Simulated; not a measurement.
# How long does CCSD(T) take for CH4FOSi?

CH4FOSi (SMILES C[Si+](O)F) has 8 atoms, and is taken here with a charge of +1 and with spin multiplicity 1. A run at the CCSD(T)/def2-TZVP level (154 basis functions) finished in 89 s, on 1 thread of an AMD EPYC (Zen 3).

Neighbour distances include: Si–F 1.58 Å, Si–O 1.58 Å, Si–C 1.80 Å, O–H 0.97 Å. Single points, computed with an electronic-structure code. Each one ran with 1 thread of an AMD EPYC (Zen 3).

| Method | Basis | Energy (hartree) | Correlation energy (hartree) | HOMO–LUMO gap (eV) | Wall time | Notes |
| --- | --- | --- | --- | --- | --- | --- |
| PBE0 | def2-TZVPD (196 functions) | −504.65317 | – | 9.77 | 14 s | also forces |
| CCSD(T) | def2-TZVP (154 functions) | −504.18082 | −0.79459 | – | 89 s | 8 frozen orbitals |

No cost ratio is given, since the runs differ in settings.

Another geometry was used too. Neighbour distances include: Si–F 1.57 Å, Si–O 1.56 Å, Si–C 1.85 Å, O–H 0.97 Å. Single point, computed with an electronic-structure code. Settings: def2-SVP (80 functions); no search from other starts. r²SCAN-D4 took 3.6 s on 1 thread of an AMD EPYC (Zen 3). Result: energy −504.48973 hartree, HOMO–LUMO gap 7.66 eV.

The CCSD(T)/def2-TZVP run was launched with `dft run input.yaml --threads 1 --pin off --max-ram 2610MiB --events-out events.jsonl --progress --plain --runs-dir runs`.

Each time is the wall time of a single run on a host shared with other jobs, which makes it rough. The program was a development build of December 2026, and later builds may differ in speed. Unless noted, its times include a search for a lower state from other starts. The results hold for the settings shown, and need not be converged.
